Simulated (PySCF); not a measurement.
# The cost of calculations on C6H16O2Si4

C6H16O2Si4 (SMILES CO[SiH2]C#C[SiH3].CO[SiH2]C#C[SiH3]) has 28 atoms, and is taken here as neutral and with spin multiplicity 1. An NMR calculation at the PBE0/pcSseg-1 level (312 basis functions) needed 6.4 min in PySCF, on 1 thread of an AMD EPYC. Every run below took under ten minutes.

Neighbour distances include: Si–O 1.62 to 1.63 Å, Si–C 1.85 to 1.86 Å, C–O 1.39 Å, C–C 1.21 Å. No bond of normal length joins C3H8OSi2 and C3H8OSi2, which come within 2.72 Å. NMR calculations with field gradients, computed with PySCF 2.14.0 (with in-house routines). Settings: density fitting. Each run used 1 thread of an AMD EPYC.
- PBE (pcSseg-0, 156 functions; also a triplet excitation): 2.6 min; mean C shielding 94.1 ppm, mean H shielding 28.55 ppm, HOMO–LUMO gap 4.53 eV
- PBE0 (pcSseg-1, 312 functions): 6.4 min; mean C shielding 88.6 ppm, mean H shielding 27.37 ppm, HOMO–LUMO gap 6.79 eV

No ratio is drawn from the two times, since the runs differ in settings.

Times are wall-clock times, each measured once on a shared host, where other jobs can slow it. Results belong to these settings; their convergence is not shown here.
